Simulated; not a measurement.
# What PBE and B2PLYP cost for CoN

CoN has 2 atoms, and is taken here with a charge of +1 and with spin multiplicity 2. A run at the B2PLYP/def2-QZVPP level (157 basis functions) took 57 s, on one NVIDIA H100 GPU and 2 threads of an AMD EPYC 7R13 (Zen 3).

Neighbour distances: Co–N 1.50 Å. Single points, computed with an electronic-structure code. Settings: unrestricted.

| Method | Basis | Energy (hartree) | Correlation energy (hartree) | Wall time | Hardware | Notes |
| --- | --- | --- | --- | --- | --- | --- |
| BLYP | def2-QZVPP (157 functions) | −1437.24278 | – | 29 s | 1 × NVIDIA H100 + 2 threads, AMD EPYC 7R13 (Zen 3) |  |
| PBE | def2-QZVPP (157 functions) | −1436.86740 | – | 26 s | 1 × NVIDIA H100 + 2 threads, AMD EPYC 7R13 (Zen 3) |  |
| B97M-V | def2-QZVPP (157 functions) | −1436.81003 | – | 29 s | 1 × NVIDIA H100 + 2 threads, AMD EPYC 7R13 (Zen 3) |  |
| r²SCAN | def2-QZVPP (157 functions) | −1437.09084 | – | 38 s | 1 × NVIDIA H100 + 2 threads, AMD EPYC 7R13 (Zen 3) |  |
| HF | def2-QZVPP (157 functions) | −1435.45418 | – | 63 s | 1 thread, AMD EPYC 7R13 (Zen 3) |  |
| B3LYP | def2-QZVPP (157 functions) | −1437.15805 | – | 50 s | 1 × NVIDIA H100 + 2 threads, AMD EPYC 7R13 (Zen 3) |  |
| PBE0 | def2-QZVPP (157 functions) | −1436.81887 | – | 44 s | 1 × NVIDIA H100 + 2 threads, AMD EPYC 7R13 (Zen 3) |  |
| ωB97M-V | def2-QZVPP (157 functions) | −1437.01825 | – | 1.7 min | 1 × NVIDIA H100 + 2 threads, AMD EPYC 7R13 (Zen 3) |  |
| B2PLYP | def2-QZVPP (157 functions) | −1436.79856 | – | 57 s | 1 × NVIDIA H100 + 2 threads, AMD EPYC 7R13 (Zen 3) | 10 frozen orbitals |
| RPA@PBE | def2-SVP (45 functions) | −1435.67795 | −0.77634 | 8.5 s | 1 thread, Intel Xeon 6975P-C (Granite Rapids) | 10 frozen orbitals |

No ratio to PBE/def2-QZVPP is drawn for the higher levels, because of different hardware or settings or searches for a lower state. ⟨S²⟩ of the unrestricted determinant reaches 2.71, against 0.75 for a pure spin state.

The B2PLYP/def2-QZVPP run was launched with `dft run in.yaml --threads 2 --pin off --events-out ev --progress --plain --max-ram 24576MiB --backend cuda --devices 0, --max-vram 18GiB`.

Times are wall-clock times, each measured once on a host shared with other jobs, which makes it rough. Other jobs may have used the GPU too. The times of the program are those of a development build of December 2026. Unless noted, its times include a search for a lower state from other starts. The results hold for the settings shown, and need not be converged.
